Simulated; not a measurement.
# The cost of calculations on C2H3AlB

C2H3AlB has 7 atoms, and is taken here as neutral and with spin multiplicity 2. A run at the CCSD(T)/def2-TZVPP level (177 basis functions) finished in 89 s, on 2 threads of an Arm Neoverse V1. Every run below took under five minutes.

Neighbour distances include: Al–B 2.08 Å, C–C 1.31 Å, B–C 1.49 to 1.53 Å, Al–H 1.59 Å. Single points, run with an electronic-structure code. Settings: def2-TZVPP (177 functions); unrestricted. Each one ran with 2 threads of an Arm Neoverse V1.
- PBE-D4: 3.2 s; energy −344.89849 hartree
- r²SCAN-D4: 7.5 s; energy −345.08770 hartree
- B3LYP-D4: 3.9 s; energy −345.21727 hartree
- PBE0-D4: 4.0 s; energy −344.93316 hartree
- ωB97M-V: 12 s; energy −345.11478 hartree
- CCSD(T) (8 frozen orbitals): 89 s; energy −344.49345 hartree, correlation energy −0.50477 hartree

No ratio to PBE-D4 is drawn for the higher levels, because of different settings or searches for a lower state.

The CCSD(T) run was launched with `dft run in.yaml --threads 2 --pin off --events-out ev --progress --plain --max-ram 4352MiB`.

Each time is the wall time of a single run on a shared host, where other jobs can slow it. The program was a development build of December 2026, and later builds may differ in speed. Unless noted, its times include a search for a lower state from other starts. The results hold for the settings shown, and need not be converged.
